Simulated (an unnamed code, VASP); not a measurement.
# Cd15S16: results and run times by method

The system is a supercell of composition Cd15S16 with a charge of −2 per cell. A run at the r²SCANh level (31 atoms, 1×1×1 k mesh) finished in 5.4 min in VASP, on one NVIDIA H100 GPU and 1 MPI rank on an AMD EPYC 7R13 (Zen 3).

Cell: 31 atoms, edges of 8.328, 8.328 and 13.535 Å, angles of 90°, 90° and 120°, 26.22 Å³ per atom. Single points with forces and stress, computed with VASP 6.6.1. Settings: a 1×1×1 k mesh; no spin polarisation.

| Method | Basis | Largest force (eV/Å) | Wall time | Hardware | Notes |
| --- | --- | --- | --- | --- | --- |
| PBE | PAW (Cd, S), 400 eV | 0.059 | 3.2 min | 1 MPI rank, Intel Xeon Platinum 8481C (Sapphire Rapids) |  |
| r²SCANh | PAW (Cd, S), 440 eV | 0.209 | 5.4 min | 1 × NVIDIA H100 + 1 MPI rank, AMD EPYC 7R13 (Zen 3) | PRECFOCK = Fast |

No ratio is drawn from the two times, since the runs differ in hardware and settings. The time of r²SCANh includes a first step with PBE, which took 35 s. A busy host probably lengthened the run of r²SCANh.

Cell: 31 atoms, edges of 8.328, 8.328 and 13.535 Å, angles of 90°, 90° and 120°, 26.22 Å³ per atom. Its atoms' positions may differ from those above. Single points with forces, run with the unnamed code. Settings: no spin polarisation. Each run used 8 threads of an Intel Xeon Platinum 8488C (Sapphire Rapids).

| Method | Basis | k mesh | Gap (eV) | Largest force (eV/Å) |
| --- | --- | --- | --- | --- |
| PBE | PAW (an earlier set), 420 eV | 2×2×2 shifted | 2.06 | 0.173 |
| r²SCAN | PAW (an earlier set), 500 eV | 1×1×1 shifted | 3.33 | 0.103 |

Each step of the r²SCANh run was launched with `mpirun -np 1 vasp_gam > vasp.out`.

Each time is the wall time of a single run on a shared host, where other jobs can slow it. Other jobs may have used the GPU too. Gaps lie between the cell's highest filled and lowest empty level on the k mesh. The 1×1×1 mesh is coarse, and a denser one would cost more. Results belong to these settings; their convergence is not shown here.
